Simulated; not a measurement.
# The cost of calculations on Al15N16H

The system is a supercell of composition Al15N16H. A run at the HSE06 level (32 atoms, 1×1×1 shifted k mesh) took 44 s, on one NVIDIA H100 GPU and 2 threads of an AMD EPYC 7R13 (Zen 3), building on an earlier run. Every run below took under a minute.

Cell: 32 atoms, edges of 6.260, 6.260 and 10.036 Å, angles of 90°, 90° and 120°, 10.65 Å³ per atom. Single points with forces, run with an electronic-structure code. Settings: a 1×1×1 shifted k mesh; spin-polarised; total moment held. Each one ran with one NVIDIA H100 GPU and 2 threads of an AMD EPYC 7R13 (Zen 3).

| Method | Basis | Gap (eV) | Largest force (eV/Å) | Net moment (μB) | Wall time | Notes |
| --- | --- | --- | --- | --- | --- | --- |
| PBE | PAW, 550 eV | 0.33 | 0.018 | 2.00 | 11 s |  |
| r²SCAN | PAW, 500 eV | 0.68 | 0.312 | 2.00 | 10 s |  |
| HSE06 | PAW, 420 eV | 1.42 | 0.397 | 2.00 | 44 s | started from an earlier run; also populations, field gradients and analysis of states |

No ratio to PBE is drawn for r²SCAN or HSE06, since the runs differ in settings. At one k point in this cell, the results of HSE06 may be off.

Times are wall-clock times, each measured once on a host shared with other jobs, which makes it rough. Other jobs may have used the GPU too. The times of the program are those of a development build of December 2026. With spin, its times can include a search for a lower state. Gaps lie between the cell's highest filled and lowest empty level on the k mesh. The 1×1×1 mesh is coarse, and a denser one would cost more. Results belong to these settings; their convergence is not shown here.
